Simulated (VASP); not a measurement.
# At at 2 levels of theory: results, times and hardware

The system is a crystal of composition At. A run at the r²SCAN level (2 atoms, 14×14×6 k mesh) needed 5.0 min in VASP, with 1 MPI rank on an Intel Xeon Platinum 8488C (Sapphire Rapids).

Cell: 2 atoms, space group P6_3/mmc, edges of 3.521, 3.521 and 9.683 Å, angles of 90°, 90° and 120°, 51.99 Å³ per atom. Single point with forces and stress, run with VASP 6.6.1. Settings: plane waves to 500 eV with PAW (At); a 14×14×6 k mesh; no spin polarisation. PBE took 2.5 min with 1 MPI rank on an AMD EPYC (Zen 3). Result: no gap, pressure −0.1 GPa.

Another cell: 2 atoms, space group P6_3/mmc, edges of 3.518, 3.518 and 8.463 Å, angles of 90°, 90° and 120°, 45.37 Å³ per atom. Single point with forces and stress, run with VASP 6.6.1. Settings: plane waves to 550 eV with PAW (At); a 14×14×6 k mesh; no spin polarisation. r²SCAN took 5.0 min with 1 MPI rank on an Intel Xeon Platinum 8488C (Sapphire Rapids). Result: no gap, pressure −0.1 GPa.

The time of r²SCAN includes a first step with PBE, which took 49 s.

Each step of the r²SCAN run was launched with `mpirun -np 1 vasp_std > vasp.out`.

Times are wall-clock times, each measured once on a host shared with other jobs, which makes it rough. Results belong to these settings; their convergence is not shown here.
